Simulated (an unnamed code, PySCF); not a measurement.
# What r²SCAN and CCSD(T) cost for C2H6F3GeN

C2H6F3GeN (SMILES [NH2][GeH2][CH2]C(F)(F)F) has 13 atoms, and is taken here as neutral and with spin multiplicity 1. A run at the CCSD(T)/def2-SVP level (146 basis functions) needed 62 s in the unnamed code, on 2 threads of an Intel Xeon at 2.7 GHz.

Neighbour distances include: Ge–N 1.83 Å, Ge–C 1.99 Å, C–F 1.35 to 1.36 Å, C–C 1.50 Å. Single points, run with the unnamed code. Each run used 2 threads of an Intel Xeon at 2.7 GHz.

| Method | Basis | Energy (hartree) | Correlation energy (hartree) | Wall time | Notes |
| --- | --- | --- | --- | --- | --- |
| MP2 | def2-TZVPP (318 functions) | −2509.13280 | −1.55230 | 15 s | 15 frozen orbitals |
| CCSD(T) | def2-SVP (146 functions) | −2508.08010 | −1.29478 | 62 s | 15 frozen orbitals |

No cost ratio is given, since the runs differ in settings.

Another geometry was used too. Neighbour distances include: Ge–N 1.83 Å, Ge–C 1.98 Å, C–F 1.34 Å, C–C 1.50 Å. TDDFT calculation with polarisability, computed with PySCF 2.14.0 (with in-house routines). Settings: def2-SVPD (215 functions); density fitting; continuum solvent, acetonitrile; PBE0 (6 singlets). Result: lowest singlet excitation 6.49 eV, HOMO–LUMO gap 7.85 eV.

Another geometry was used too. Neighbour distances include: Ge–N 1.81 Å, Ge–C 1.98 Å, C–F 1.34 to 1.35 Å, C–C 1.49 Å. Single point, run with the unnamed code. Settings: def2-SVP (146 functions); no search from other starts. r²SCAN-D4 took 3.9 s on 2 threads of an Intel Xeon at 2.7 GHz. Result: energy −2510.33366 hartree.

The CCSD(T)/def2-SVP run was launched with `dft run input.yaml --threads 2 --pin off --max-ram 5220MiB --events-out events.jsonl --progress --plain --runs-dir runs`.

Each time is the wall time of a single run on a host shared with other jobs, which makes it rough. The unnamed code was a development build of December 2026, and later builds may differ in speed. Unless noted, its times include a search for a lower state from other starts. The results hold for the settings shown, and need not be converged.
